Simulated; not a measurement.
# C4H10F3NZr: results and run times by method

C4H10F3NZr has 19 atoms, and is taken here as neutral and with spin multiplicity 3, which need not be its ground state. A run at the PBE0-D4/def2-TZVP level (348 basis functions) finished in 59 s, on 4 threads of an Arm Neoverse V2. Every run below took under a minute.

Neighbour distances include: Zr–F 1.92 to 1.93 Å, Zr–N 2.03 Å, Zr–C 3.05 to 3.09 Å, C–N 1.46 to 1.47 Å. Single points, computed with an electronic-structure code. Settings: def2-TZVP (348 functions); unrestricted; no search from other starts; core potential. Hardware for each run: 4 threads of an Arm Neoverse V2.

| Method | Energy (hartree) | Wall time | Notes |
| --- | --- | --- | --- |
| PBE-D4 | −559.59360 | 12 s | started from an earlier run |
| r²SCAN-D4 | −559.91351 | 27 s | started from an earlier run |
| PBE0-D4 | −559.58850 | 59 s |  |

No ratio to PBE-D4 is drawn for r²SCAN-D4 or PBE0-D4, because of different settings or a start from an earlier run.

The PBE0-D4 run was launched with `dft run in.yaml --threads 4 --pin off --events-out ev --progress --plain --max-ram 4787MiB`.

Times are wall-clock times, each measured once on a shared host, where other jobs can slow it. The times of the program are those of a development build of December 2026. Results belong to these settings; their convergence is not shown here.
